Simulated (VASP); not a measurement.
# Cd2ZnSeS2 at 2 levels of theory: results, times and hardware

The system is a crystal of composition Cd2ZnSeS2. A run at the r²SCAN level (12 atoms, 4×4×4 k mesh) took 5.6 min in VASP, with 4 MPI ranks on an Intel Xeon 6975P-C (Granite Rapids).

Cell: 12 atoms, space group Cmc2_1, edges of 7.157, 7.157 and 6.787 Å, angles of 90°, 90° and 60.4°, 25.19 Å³ per atom. Single points with forces and stress, computed with VASP 6.6.1. Settings: plane waves to 520 eV with PAW (Cd, S, Se, Zn); no spin polarisation.
- PBE (3×3×3 mesh): 57 s with 1 MPI rank on an AMD EPYC 9R45 (Zen 5); gap 1.10 eV, pressure 0.0 GPa, largest force 0.021 eV/Å
- r²SCAN (4×4×4 mesh): 5.6 min with 4 MPI ranks on an Intel Xeon 6975P-C (Granite Rapids); gap 1.58 eV, pressure −1.7 GPa, largest force 0.047 eV/Å

No ratio is drawn from the two times, since the runs differ in hardware and settings.

The r²SCAN run was launched with `mpirun -np 4 vasp_std > vasp.out`.

Each time is the wall time of a single run on a shared host, where other jobs can slow it. Gaps are read on the k mesh, which can miss the band edges. The results hold for the settings shown, and need not be converged.
